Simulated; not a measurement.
Ni2O: results and run times by method

Ni2O has 3 atoms, and is taken here as neutral and with spin multiplicity 5, which need not be its ground state. A run at the RPA@PBE/def2-TZVP level (121 basis functions) took 3.3 s, on 4 threads of an Arm Neoverse V2, building on an earlier run. Every run below took under a minute.

Neighbour distances: Ni–Ni 2.31 Å, Ni–O 1.79 Å. Single points, run with an electronic-structure code. Settings: unrestricted; no search from other starts. Hardware for each run: 4 threads of an Arm Neoverse V2.

Method      Basis                      Energy (hartree)  Correlation energy (hartree)  Wall time  Notes
PBE-D4      def2-TZVP (121 functions)  −3091.35334       –                             3.7 s      started from an earlier run
r²SCAN-D4   def2-TZVP (121 functions)  −3091.82019       –                             16 s       started from an earlier run
HF          STO-3G (41 functions)      −3054.35777       –                             1.4 s
BHLYP-D4    def2-TZVP (121 functions)  −3091.69765       –                             12 s       started from an earlier run
r²SCAN0-D4  def2-TZVP (121 functions)  −3091.68046       –                             28 s       started from an earlier run
ωB97X-V     def2-TZVP (121 functions)  −3091.49383       –                             29 s       started from an earlier run
B2PLYP      def2-TZVP (121 functions)  −3091.36193       –                             21 s       11 frozen orbitals; started from an earlier run
RPA@PBE     def2-TZVP (121 functions)  −3090.32364       −2.21749                      3.3 s      11 frozen orbitals; started from an earlier run

No ratio to PBE-D4/def2-TZVP is drawn for the higher levels, because of a start from an earlier run. ⟨S²⟩ of the unrestricted determinant reaches 8.29, against 6.00 for a pure spin state.

The RPA@PBE/def2-TZVP run was launched with:
    dft run in.yaml --threads 4 --pin off --events-out ev --progress --plain --max-ram 3916MiB

Times are wall-clock times, each measured once on a host shared with other jobs, which makes it rough. The program was a development build of December 2026, and later builds may differ in speed. The results hold for the settings shown, and need not be converged.
